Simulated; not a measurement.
# TiCl3 at 3 levels of theory: results, times and hardware

The system is a crystal of composition TiCl3. A run at the r²SCAN level (16 atoms, 6×6×4 k mesh) needed 13 min, on 4 threads of an Intel Xeon at 2.5 GHz (Skylake/Cascade Lake).

Cell: 16 atoms, space group P-31c, edges of 5.956, 5.956 and 11.740 Å, angles of 90°, 90° and 120°, 22.54 Å³ per atom. Single points with forces, stress, bands on a path, DOS, populations and fields on a grid, run with an electronic-structure code. Settings: a 6×6×4 k mesh; spin-polarised. Hardware for each run: 4 threads of an Intel Xeon at 2.5 GHz (Skylake/Cascade Lake).

| Method | Basis | Gap (eV) | Pressure (GPa) | Largest force (eV/Å) | Net moment (μB) | Wall time | Notes |
| --- | --- | --- | --- | --- | --- | --- | --- |
| PBE-D3(BJ) | PAW, 420 eV | none | 0.0 | 0.003 | 4.00 | 4.6 min | started from an earlier run |
| PBEsol | PAW, 420 eV | none | −1.0 | 0.234 | 4.00 | 4.8 min |  |
| r²SCAN | PAW, 500 eV | 0.34 | 1.4 | 0.130 | 4.00 | 13 min |  |

No ratio to PBE-D3(BJ) is drawn for r²SCAN, since the runs differ in settings.

The r²SCAN run was launched with `dft run input.yaml --threads 4 --pin off --max-ram 10240MiB --backend cpu --events-out ev --progress --plain --runs-dir out`.

Times are wall-clock times, each measured once on a host shared with other jobs, which makes it rough. The program was a development build of December 2026, and later builds may differ in speed. With spin, its times can include a search for a lower state. Gaps are read on the k mesh, which can miss the band edges. Some runs may not have reached the lowest state. Results belong to these settings; their convergence is not shown here.
